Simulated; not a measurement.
# Timings for Pd3: PBE, CCSD(T) and more

Pd3 has 3 atoms, and is taken here with a charge of −1 and with spin multiplicity 2. A run at the CCSD(T)/def2-TZVPD level (120 basis functions) finished in 88 s, on 4 threads of an Arm Neoverse V1, building on an earlier run.

Neighbour distances: Pd–Pd 2.56 Å. Single points, computed with an electronic-structure code. Settings: unrestricted; no search from other starts. Each one ran with 4 threads of an Arm Neoverse V1.

| Method | Basis | Energy (hartree) | Correlation energy (hartree) | Wall time | Notes |
| --- | --- | --- | --- | --- | --- |
| BLYP-D4 | def2-TZVPD (120 functions) | −383.73808 | – | 2.7 s | core potential; started from an earlier run |
| PBE-D4 | def2-TZVPD (120 functions) | −383.87001 | – | 2.8 s | core potential; started from an earlier run |
| B97M-V | def2-TZVPD (120 functions) | −383.75417 | – | 10 s | core potential; started from an earlier run |
| r²SCAN-D4 | def2-TZVPD (120 functions) | −383.91739 | – | 7.0 s | core potential; started from an earlier run; also forces |
| HF | STO-3G (81 functions) | −14667.94482 | – | 15 s |  |
| HSE06-D4 | def2-TZVPD (120 functions) | −383.74278 | – | 3.3 s | core potential; started from an earlier run |
| ωB97M-V | def2-TZVPD (120 functions) | −383.51798 | – | 41 s | core potential; started from an earlier run |
| ωB97X-V | def2-TZVPD (120 functions) | −383.62994 | – | 29 s | core potential; started from an earlier run |
| RPA@PBE | def2-TZVPD (120 functions) | −382.99963 | −2.00449 | 4.4 s | no frozen orbitals; core potential; started from an earlier run |
| CCSD(T) | def2-TZVPD (120 functions) | −382.55359 | −1.44828 | 88 s | no frozen orbitals; core potential; started from an earlier run |

No ratio to PBE-D4/def2-TZVPD is drawn for the higher levels, because of different settings or a start from an earlier run. The highest filled level lies above zero in at least one run, where the extra charge is then held only by the finite basis. ⟨S²⟩ of the unrestricted determinant reaches 5.04, against 0.75 for a pure spin state. The T1 diagnostic reaches 0.069, so coupled cluster is less dependable here than usual.

The CCSD(T)/def2-TZVPD run was launched with `dft run in.yaml --threads 4 --pin off --events-out ev --progress --plain --max-ram 3916MiB`.

Each time is the wall time of a single run on a host shared with other jobs, which makes it rough. The times of the program are those of a development build of December 2026. Results belong to these settings; their convergence is not shown here.
